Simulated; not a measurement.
# Timings for ZnIn2: PBE and r²SCAN

The system is a crystal of composition ZnIn2. A run at the r²SCAN level (3 atoms, 12×12×12 k mesh) needed 37 s, on 1 thread of an Arm Neoverse V2. Every run below took under a minute.

Cell: 3 atoms, space group Fm-3m, edges of 4.716 Å, angles of 120°, 120° and 90°, 24.72 Å³ per atom. Single points with forces and stress, computed with an electronic-structure code. Settings: a 12×12×12 k mesh; no spin polarisation. Each run used 1 thread of an Arm Neoverse V2.

| Method | Basis | Gap (eV) | Pressure (GPa) | Wall time | Notes |
| --- | --- | --- | --- | --- | --- |
| PBE | PAW, 420 eV | none | 0.0 | 55 s | also bands on a path, DOS, Bader charges, populations and fields on a grid |
| r²SCAN | PAW, 500 eV | none | −2.5 | 37 s |  |

No ratio is drawn from the two times, since the runs differ in settings.

The r²SCAN run was launched with `dft run input.yaml --threads 1 --pin off --max-ram 2560MiB --backend cpu --events-out ev --progress --plain --runs-dir out`.

Each time is the wall time of a single run on a host shared with other jobs, which makes it rough. The program was a development build of December 2026, and later builds may differ in speed. The results hold for the settings shown, and need not be converged.
